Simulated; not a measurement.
The cost of calculations on SnSi2HF

SnSi2HF has 5 atoms, and is taken here as neutral and with spin multiplicity 3, which need not be its ground state. A run at the r²SCAN-D4/def2-SVP level (81 basis functions) finished in 3.3 s, on 2 threads of an Intel Xeon Platinum 8259CL (Cascade Lake).

Neighbour distances: Sn–Si 2.66 Å, Sn–F 2.13 Å, Si–Si 2.21 Å. No bond of normal length joins SnSi2F and H, which come within 2.17 Å. Single points, computed with an electronic-structure code. Settings: unrestricted. Each run used 2 threads of an Intel Xeon Platinum 8259CL (Cascade Lake).

Method     Basis                    Energy (hartree)  Wall time  Notes
r²SCAN-D4  def2-SVP (81 functions)  −893.33330        3.3 s      no search from other starts; core potential
HF         STO-3G (51 functions)    −6632.85822       6.9 s

No ratio is drawn from the two times, since the runs differ in settings.

The r²SCAN-D4/def2-SVP run was launched with:
    dft run input.yaml --threads 2 --pin off --max-ram 4350MiB --events-out events.jsonl --progress --plain --runs-dir runs

Each time is the wall time of a single run on a host shared with other jobs, which makes it rough. The times of the program are those of a development build of December 2026. Unless noted, its times include a search for a lower state from other starts. The results hold for the settings shown, and need not be converged.
